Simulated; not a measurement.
# How long does MP2 take for CH4ClGa?

CH4ClGa has 7 atoms, and is taken here with a charge of −1 and with spin multiplicity 2. A run at the MP2/def2-TZVP level (140 basis functions) finished in 9.3 s, on 1 thread of an Arm Neoverse N1. Every run below took under a minute.

Neighbour distances: Ga–Cl 2.35 Å, Ga–C 2.06 Å, Ga–H 1.64 Å, C–H 1.10 to 1.11 Å. Single points, computed with an electronic-structure code. Settings: def2-TZVP (140 functions); unrestricted. Each one ran with 1 thread of an Arm Neoverse N1.

| Method | Energy (hartree) | Correlation energy (hartree) | Wall time | Notes |
| --- | --- | --- | --- | --- |
| PBE | −2425.12144 | – | 9.3 s |  |
| HF | −2423.03387 | – | 8.1 s |  |
| B3LYP | −2425.73821 | – | 14 s |  |
| MP2 | −2423.62320 | −0.58930 | 9.3 s | 15 frozen orbitals |

No ratio to PBE is drawn for B3LYP or MP2, because of searches for a lower state.

The MP2 run was launched with `dft run job.yaml --threads 1 --pin off --max-ram 3480MiB --events-out events.jsonl --progress --plain --runs-dir runs`.

Each time is the wall time of a single run on a host shared with other jobs, which makes it rough. The program was a development build of December 2026, and later builds may differ in speed. Unless noted, its times include a search for a lower state from other starts. The results hold for the settings shown, and need not be converged.
